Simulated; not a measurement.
# BSiH3O at 8 levels of theory: results, times and hardware

BSiH3O has 6 atoms, and is taken here with a charge of +1 and with spin multiplicity 2. A run at the CCSD(T)/def2-TZVPP level (146 basis functions) took 34 s, on 2 threads of an Arm Neoverse V1. Every run below took under a minute.

Neighbour distances include: Si–O 1.75 Å, B–Si 1.90 Å, B–O 1.34 Å, Si–H 1.48 Å. Single points, run with an electronic-structure code. Settings: unrestricted. Each run used 2 threads of an Arm Neoverse V1.

| Method | Basis | Energy (hartree) | Correlation energy (hartree) | Wall time | Notes |
| --- | --- | --- | --- | --- | --- |
| PBE-D4 | def2-TZVPP (146 functions) | −390.81114 | – | 2.6 s |  |
| r²SCAN-D4 | def2-TZVPP (146 functions) | −391.00153 | – | 5.5 s |  |
| B3LYP-D4 | def2-TZVPP (146 functions) | −391.11066 | – | 2.8 s |  |
| PBE0-D4 | def2-TZVPP (146 functions) | −390.84022 | – | 2.6 s |  |
| ωB97M-V | def2-TZVPP (146 functions) | −391.01860 | – | 9.0 s |  |
| B2PLYP | def2-TZVPP (146 functions) | −390.88608 | – | 4.9 s | 7 frozen orbitals |
| MP2 | def2-QZVPP (274 functions) | −390.43387 | −0.45006 | 15 s | 7 frozen orbitals |
| CCSD(T) | def2-TZVPP (146 functions) | −390.43211 | −0.46239 | 34 s | 7 frozen orbitals |

No ratio to PBE-D4/def2-TZVPP is drawn for the higher levels, because of different settings or searches for a lower state.

The CCSD(T)/def2-TZVPP run was launched with `dft run in.yaml --threads 2 --pin off --events-out ev --progress --plain --max-ram 4352MiB`.

Times are wall-clock times, each measured once on a host shared with other jobs, which makes it rough. The program was a development build of December 2026, and later builds may differ in speed. Unless noted, its times include a search for a lower state from other starts. Results belong to these settings; their convergence is not shown here.
